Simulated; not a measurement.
# How long does r²SCAN take for Si3H2O?

Si3H2O (SMILES O=[si]1[siH][siH]1) has 6 atoms, and is taken here as neutral and with spin multiplicity 1. A run at the r²SCAN-D4/def2-SVP level (78 basis functions) needed 1.5 s, on 1 thread of an Intel Xeon 6975P-C (Granite Rapids).

Neighbour distances: Si–Si 2.27 to 2.33 Å, Si–O 1.52 Å, Si–H 1.54 Å. Single points, computed with an electronic-structure code. Hardware for each run: 1 thread of an Intel Xeon 6975P-C (Granite Rapids).
- r²SCAN-D4 (def2-SVP, 78 functions; no search from other starts): 1.5 s; energy −944.39271 hartree, HOMO–LUMO gap 3.04 eV
- HF (STO-3G, 34 functions): 0.18 s; energy −931.54369 hartree

No cost ratio is given, since the runs differ in settings.

The r²SCAN-D4/def2-SVP run was launched with `dft run input.yaml --threads 1 --pin off --max-ram 2610MiB --events-out events.jsonl --progress --plain --runs-dir runs`.

Times are wall-clock times, each measured once on a host shared with other jobs, which makes it rough. The program was a development build of December 2026, and later builds may differ in speed. Unless noted, its times include a search for a lower state from other starts. Results belong to these settings; their convergence is not shown here.
